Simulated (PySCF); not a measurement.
# The cost of calculations on C7H8O2

C7H8O2 (SMILES C=CC(=C)C(=C)OC=O) has 17 atoms, and is taken here as neutral and with spin multiplicity 1. A run at the PBE0/def2-SVP level (166 basis functions) took 12 s in PySCF, on 1 thread of an Intel Xeon Platinum 8488C (Sapphire Rapids). Every run below took under a minute.

Neighbour distances: C–O 1.19 to 1.40 Å, C–C 1.33 to 1.48 Å, C–H 1.07 to 1.11 Å. Single point, run with PySCF 2.14.0 (with in-house routines). Settings: def2-SVP (166 functions); density fitting; continuum solvent, tetrahydrofuran. PBE0 took 12 s on 1 thread of an Intel Xeon Platinum 8488C (Sapphire Rapids). Result: energy −421.14544 hartree, HOMO–LUMO gap 5.59 eV, dipole 2.30 D.

The geometry is the same as above. NMR calculation, computed with PySCF 2.14.0 (with in-house routines). Settings: pcSseg-1 (193 functions); density fitting; continuum solvent, tetrahydrofuran. KT2 took 25 s on 1 thread of an Intel Xeon Platinum 8488C (Sapphire Rapids). Result: mean C shielding 54.3 ppm, mean H shielding 25.39 ppm, HOMO–LUMO gap 3.66 eV.

Times are wall-clock times, each measured once on a shared host, where other jobs can slow it. The results hold for the settings shown, and need not be converged.
